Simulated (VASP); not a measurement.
# The cost of calculations on AgH20O10F

The system is a disordered cell of composition AgH20O10F. A run at the r²SCAN-D3(BJ) level (32 atoms, 1×1×1 k mesh) took 4.2 min in VASP, with 1 MPI rank on an Intel Xeon (Emerald Rapids). Every run below took under five minutes.

Cell: 32 atoms, edges of 7.233 Å, angles of 90°, 11.82 Å³ per atom. Single point with forces and stress, run with VASP 6.6.1. Settings: plane waves to 520 eV with PAW (Ag, F, H, O); a 1×1×1 k mesh; no spin polarisation. PBE took 48 s with 1 MPI rank on an Intel Xeon Platinum 8488C (Sapphire Rapids). Result: gap 3.31 eV, pressure 0.5 GPa, largest force 2.928 eV/Å.

The forces show that the atoms are well away from equilibrium.

Another structure of this composition: 32 atoms, edges of 7.007 Å, angles of 90°, 10.75 Å³ per atom. Single point with forces, stress and fields on a grid, computed with VASP 6.6.1. Settings: plane waves to 580 eV with PAW (Ag, F, H, O); a 1×1×1 k mesh; no spin polarisation. r²SCAN-D3(BJ) took 4.2 min with 1 MPI rank on an Intel Xeon (Emerald Rapids). Result: gap 3.60 eV, pressure −0.7 GPa, largest force 2.764 eV/Å.

The forces show that the atoms are well away from equilibrium. The time of r²SCAN-D3(BJ) includes a first step with PBE, which took 59 s.

Each step of the r²SCAN-D3(BJ) run was launched with `mpirun -np 1 vasp_gam > vasp.out`.

Each time is the wall time of a single run on a shared host, where other jobs can slow it. Gaps lie between the cell's highest filled and lowest empty level on the k mesh. The 1×1×1 mesh is coarse, and a denser one would cost more. Results belong to these settings; their convergence is not shown here.
